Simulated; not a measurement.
# AlSiH3SOClF: results and run times by method

AlSiH3SOClF (SMILES [OH][Al]([Cl])[SiH](F)S) has 9 atoms, and is taken here as neutral and with spin multiplicity 1. A geometry optimisation at the PBE0-D4/def2-SVP level (115 basis functions) finished in 79 s, on 2 threads of an Intel Xeon Platinum 8488C (Sapphire Rapids).

Neighbour distances at the start include: Al–Cl 2.19 Å, Si–S 2.19 Å, Al–Si 2.30 Å, Si–F 1.66 Å. Geometry optimisations, computed with an electronic-structure code.

| Method | Basis | Energy (hartree) | Dipole (D) | Wall time | Hardware | Notes |
| --- | --- | --- | --- | --- | --- | --- |
| BHLYP | STO-3G (49 functions) | −1549.13479 | 2.42 | 2.1 min | 1 thread, Arm Neoverse V2 | no search from other starts |
| PBE0-D4 | def2-SVP (115 functions) | −1566.13800 | 2.27 | 79 s | 2 threads, Intel Xeon Platinum 8488C (Sapphire Rapids) |  |

No cost ratio is given, since the runs differ in hardware and settings.

The PBE0-D4/def2-SVP run was launched with `dft run input.yaml --threads 2 --pin off --max-ram 3072MiB --backend cpu --events-out ev --progress --plain --runs-dir out`.

Times are wall-clock times, each measured once on a shared host, where other jobs can slow it. The program was a development build of December 2026, and later builds may differ in speed. Unless noted, its times include a search for a lower state from other starts. The results hold for the settings shown, and need not be converged.
